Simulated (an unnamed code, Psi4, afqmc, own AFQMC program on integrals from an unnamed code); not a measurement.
# AlH2O: results and run times by method

AlH2O has 4 atoms, and is taken here as neutral and with spin multiplicity 2.

Neighbour distances: Al–O 1.75 Å, Al–H 1.78 Å. Single points, run with the unnamed code. Settings: unrestricted.

| Method | Basis | Energy (hartree) | Correlation energy (hartree) | Wall time | Hardware | Notes |
| --- | --- | --- | --- | --- | --- | --- |
| PBE | cc-pVTZ (92 functions) | −318.52153 | – | 2.6 s | 1 × NVIDIA H100 + 2 threads, AMD EPYC 7R13 (Zen 3) |  |
| r²SCAN | cc-pVTZ (92 functions) | −318.67166 | – | 2.3 s | 1 × NVIDIA H100 + 2 threads, AMD EPYC 7R13 (Zen 3) |  |
| HF | cc-pVTZ (92 functions) | −317.82132 | – | 7.0 s | 1 thread, AMD EPYC 7R13 (Zen 3) |  |
| B3LYP | cc-pVTZ (92 functions) | −318.75713 | – | 1.8 s | 1 × NVIDIA H100 + 2 threads, AMD EPYC 7R13 (Zen 3) |  |
| PBE0 | cc-pVTZ (92 functions) | −318.53138 | – | 2.0 s | 1 × NVIDIA H100 + 2 threads, AMD EPYC 7R13 (Zen 3) |  |
| ωB97M-V | cc-pVTZ (92 functions) | −318.68187 | – | 2.5 s | 1 × NVIDIA H100 + 2 threads, AMD EPYC 7R13 (Zen 3) |  |
| B2PLYP | cc-pVTZ (92 functions) | −318.55981 | – | 3.0 s | 1 × NVIDIA H100 + 2 threads, AMD EPYC 7R13 (Zen 3) | 6 frozen orbitals |
| MP2 | 6-31G (26 functions) | −317.86285 | −0.14198 | 0.12 s | 1 thread, Arm Neoverse V2 | 6 frozen orbitals; no search from other starts |
| RPA@PBE | cc-pVTZ (92 functions) | −318.32749 | −0.55764 | 3.2 s | 1 × NVIDIA H100 + 2 threads, AMD EPYC 7R13 (Zen 3) | 6 frozen orbitals |
| CCSD(T) | 6-31G (26 functions) | −317.90716 | −0.18629 | 3.7 s | 1 thread, AMD EPYC 7R13 (Zen 3) | 6 frozen orbitals; also forces |
| CCSDT(Q) | 6-31G (26 functions) | −317.91024 | −0.18936 | 9.0 s | 1 thread, AMD EPYC 7R13 (Zen 3) | 6 frozen orbitals |
| CCSDTQ | 6-31G (26 functions) | −317.90990 | −0.18902 | 90 s | 1 × NVIDIA H100 + 2 threads, AMD EPYC 7R13 (Zen 3) | 6 frozen orbitals |

No ratio to PBE/cc-pVTZ is drawn for the higher levels, because of different hardware or settings or searches for a lower state. ⟨S²⟩ of the unrestricted determinant reaches 1.16, against 0.75 for a pure spin state. CCSDTQ/6-31G lies 2.74 millihartree below CCSD(T)/6-31G. The T1 diagnostic reaches 0.078, so coupled cluster is less dependable here than usual.

The geometry is the same as above. Single points, run with afqmc (an in-house AFQMC program). Settings: cc-pVDZ (42 functions); unrestricted; 11 correlated electrons; integrals made beforehand.

| Method | Energy (hartree) | Hardware | Notes |
| --- | --- | --- | --- |
| AFQMC/CISD | −318.05454 | 1 thread, Arm Neoverse V2 | phaseless, with the CISD trial state; statistical error 0.88 millihartree |
| AFQMC/CISD | −318.05540 | 1 × NVIDIA H100 + 2 threads, AMD EPYC 7R13 (Zen 3) | phaseless, with the CISD trial state; statistical error 0.19 millihartree |

Another geometry was used too. Neighbour distances: Al–O 1.73 Å, Al–H 1.58 Å. Single points, computed with Psi4 1.11. Settings: unrestricted.

| Method | Basis | Energy (hartree) | Correlation energy (hartree) | Dipole (D) | Hardware | Notes |
| --- | --- | --- | --- | --- | --- | --- |
| BP86 | 6-31G (26 functions) | −318.76113 | – | 2.24 | 1 thread, Intel Xeon Platinum 8375C (Ice Lake) | also forces |
| TPSS-D3(BJ)+ATM | aug-cc-pVDZ (68 functions) | −319.28657 | – | 1.94 | 1 thread, AMD EPYC 7B13 (Zen 3) | sfX2C |
| PBE0 | def2-TZVPP (101 functions) | −318.64069 | – | 1.73 | 1 thread, Intel Xeon Platinum 8375C (Ice Lake) | also forces |
| MP2 | cc-pVDZ (42 functions) | −318.13182 | −0.20727 | – | 1 thread, Intel Xeon Platinum 8375C (Ice Lake) | 6 frozen orbitals |
| MP3 | heavy-aug-cc-pVDZ (60 functions) | −318.17868 | −0.24182 | – | 1 thread, AMD EPYC 7B13 (Zen 3) | 6 frozen orbitals; density fitting for correlation |
| CCSD(T) | def2-TZVPP (101 functions) | −318.27355 | −0.30369 | – | 1 thread, Intel Xeon Platinum 8259CL (Cascade Lake) | 6 frozen orbitals |

No ratio to BP86/6-31G is drawn for the higher levels, since the runs differ in hardware or settings.

The geometry is the same as just above. Single points, computed with the unnamed code. Settings: unrestricted.

| Method | Basis | Energy (hartree) | Wall time | Hardware | Notes |
| --- | --- | --- | --- | --- | --- |
| PBE | def2-TZVPP (101 functions) | −318.61732 | 7.2 s | 1 thread, Arm Neoverse V2 |  |
| full CI | STO-3G (16 functions) | −314.07406 | 0.56 s | 1 thread, Arm Neoverse V1 | 6 frozen orbitals |

No ratio is drawn from the two times, since the runs differ in hardware and settings.

The AFQMC/CISD/cc-pVDZ (CPU) run was launched with `afqmc ham --method phaseless --trial cisd --walkers 60 --populations 1 --least-time 40 --time-step 0.005 --steps-per-block 50 --equilibration-blocks 28 --max-blocks 300 --target-error 0.0004 --factor-cut 1e-05 --start spin_pure --seed 7697 --release-times 0.24,0.51,0.99,1.62,2.4 --release-step 0.03 --release-every 4 --taylor-order 6`.

Times are wall-clock times, each measured once on a shared host, where other jobs can slow it. Other jobs may have used the GPU too. The times of the unnamed code are those of a development build of December 2026. Unless noted, its times include a search for a lower state from other starts. Results belong to these settings; their convergence is not shown here.
